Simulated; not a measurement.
# How long does PBE0 take for C2H4AuCl?

C2H4AuCl has 8 atoms, and is taken here with a charge of −1 and with spin multiplicity 2. A run at the PBE0-D4/def2-TZVPD level (199 basis functions) took 4.9 s, on 4 threads of an Intel Xeon Platinum 8259CL (Cascade Lake), building on an earlier run. Every run below took under ten seconds.

Neighbour distances: Au–Cl 2.27 Å, Au–C 2.15 Å, C–C 1.39 Å, C–H 1.10 Å. Single points, run with an electronic-structure code. Settings: def2-TZVPD (199 functions); unrestricted; no search from other starts; core potential; started from an earlier run. Hardware for each run: 4 threads of an Intel Xeon Platinum 8259CL (Cascade Lake).

| Method | Energy (hartree) | Wall time |
| --- | --- | --- |
| PBE-D4 | −674.40258 | 3.5 s |
| r²SCAN-D4 | −674.63355 | 6.5 s |
| PBE0-D4 | −674.40073 | 4.9 s |

No ratio to PBE-D4 is drawn for r²SCAN-D4 or PBE0-D4, because of a start from an earlier run. The highest filled level lies above zero in at least one run, where the extra charge is then held only by the finite basis.

The PBE0-D4 run was launched with `dft run in.yaml --threads 4 --pin off --events-out ev --progress --plain --max-ram 3916MiB`.

Each time is the wall time of a single run on a host shared with other jobs, which makes it rough. The times of the program are those of a development build of December 2026. Results belong to these settings; their convergence is not shown here.
